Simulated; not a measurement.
# How long does MP2 take for CeCl6?

CeCl6 has 7 atoms, and is taken here with a charge of −3 and with spin multiplicity 2. A run at the MP2/def2-TZVP level (315 basis functions) finished in 2.0 min, on 4 threads of an Arm Neoverse V1, building on an earlier run. Every run below took under ten minutes.

Neighbour distances: Ce–Cl 2.83 Å. Single points, run with an electronic-structure code. Settings: def2-TZVP (315 functions); unrestricted; core potential. Hardware for each run: 4 threads of an Arm Neoverse V1.

| Method | Energy (hartree) | Correlation energy (hartree) | Wall time | Notes |
| --- | --- | --- | --- | --- |
| PBE-D4 | −3235.54275 | – | 41 s | no search from other starts; started from an earlier run |
| r²SCAN-D4 | −3236.64045 | – | 3.1 min | no search from other starts; started from an earlier run; also forces |
| HF | −3231.01670 | – | 6.4 min | also forces |
| B3LYP-D3(BJ) | −3236.90259 | – | 80 s | no search from other starts; density fitting |
| PBE0-D4 | −3235.75980 | – | 3.3 min | no search from other starts; started from an earlier run |
| B2PLYP | −3235.72316 | – | 96 s | 34 frozen orbitals; no search from other starts; started from an earlier run |
| MP2 | −3233.05839 | −2.04169 | 2.0 min | 34 frozen orbitals; no search from other starts; started from an earlier run |

No ratio to PBE-D4 is drawn for the higher levels, because of different settings or a start from an earlier run. The highest filled level lies above zero in at least one run, where the extra charge is then held only by the finite basis.

The MP2 run was launched with `dft run in.yaml --threads 4 --pin off --events-out ev --progress --plain --max-ram 6963MiB`.

Each time is the wall time of a single run on a host shared with other jobs, which makes it rough. The program was a development build of December 2026, and later builds may differ in speed. Unless noted, its times include a search for a lower state from other starts. Results belong to these settings; their convergence is not shown here.
